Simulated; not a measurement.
Timings for Lu3LaO6: PBE, HSE06 and more

The system is a crystal of composition Lu3LaO6. A run at the HSE06 level (10 atoms, 4×4×2 k mesh) finished in 48 s, on one NVIDIA H100 GPU and 2 threads of an AMD EPYC 7R13 (Zen 3).

Cell: 10 atoms, space group Pm, edges of 5.823, 3.602 and 6.505 Å, angles of 90°, 91.4° and 90°, 13.64 Å³ per atom. Single points with forces, stress and bands on a path, computed with an electronic-structure code. Settings: no spin polarisation.

Method  Basis        k mesh  Gap (eV)  Pressure (GPa)  Largest force (eV/Å)  Wall time  Hardware                                            Notes
PBE     PAW, 420 eV  4×8×4   3.54      3.5             0.146                 50 s       2 threads, AMD EPYC 7R13 (Zen 3)                    also fields on a grid
r²SCAN  PAW, 500 eV  4×8×4   4.02      0.0             0.002                 53 s       2 threads, AMD EPYC 7R13 (Zen 3)
HSE06   PAW, 420 eV  4×4×2   5.06      0.7             0.230                 48 s       1 × NVIDIA H100 + 2 threads, AMD EPYC 7R13 (Zen 3)
PBE0    PAW, 420 eV  4×4×2   5.80      0.8             0.225                 47 s       1 × NVIDIA H100 + 2 threads, AMD EPYC 7R13 (Zen 3)

No ratio to PBE is drawn for r²SCAN, HSE06 or PBE0, since the runs differ in hardware or settings.

Starting cell: 10 atoms, space group Pm, edges of 5.895, 3.639 and 6.512 Å, angles of 90°, 91.2° and 90°, 13.97 Å³ per atom. Relaxation of cell and atoms, run with an electronic-structure code. Settings: plane waves to 500 eV with PAW; a 4×6×4 k mesh; no spin polarisation. r²SCAN took 3.9 min on 2 threads of an AMD EPYC 7R13 (Zen 3). Result: relaxed volume 13.64 Å³/atom, gap 4.02 eV.

The r²SCAN (relaxation) run was launched with:
    dft run input.yaml --threads 2 --pin off --max-ram 20275MiB --backend cpu --events-out ev --progress --plain --runs-dir out

Times are wall-clock times, each measured once on a host shared with other jobs, which makes it rough. Other jobs may have used the GPU too. The times of the program are those of a development build of December 2026. Gaps are read on the k mesh, which can miss the band edges. Results belong to these settings; their convergence is not shown here.
